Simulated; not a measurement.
# Y5Ti3: results and run times by method

The system is a crystal of composition Y5Ti3. A relaxation of cell and atoms at the r²SCAN level (8 atoms, 4×4×2 k mesh) took 76 s, on 2 threads of a virtual AMD Turin (Zen 5). Every run below took under five minutes.

Starting cell: 8 atoms, space group Pmmm, edges of 4.719, 4.866 and 9.762 Å, angles of 90°, 28.02 Å³ per atom. Relaxation of cell and atoms, computed with an electronic-structure code. Settings: plane waves to 500 eV with PAW; a 4×4×2 k mesh; no spin polarisation. r²SCAN took 76 s on 2 threads of a virtual AMD Turin (Zen 5). Result: relaxed volume 25.97 Å³/atom, no gap.

Starting cell: 8 atoms, space group Pmmm, edges of 4.700, 4.840 and 9.740 Å, angles of 90°, 27.70 Å³ per atom. Relaxation of cell and atoms, computed with an electronic-structure code. Settings: plane waves to 420 eV with PAW; a 4×4×2 k mesh; no spin polarisation. PBEsol took 32 s on 2 threads of an AMD EPYC 7R43 (Zen 3). Result: relaxed volume 24.59 Å³/atom, no gap.

The r²SCAN run was launched with `dft run input.yaml --threads 2 --pin off --max-ram 5120MiB --backend cpu --events-out ev --progress --plain --runs-dir out`.

Times are wall-clock times, each measured once on a shared host, where other jobs can slow it. The times of the program are those of a development build of December 2026. The results hold for the settings shown, and need not be converged.
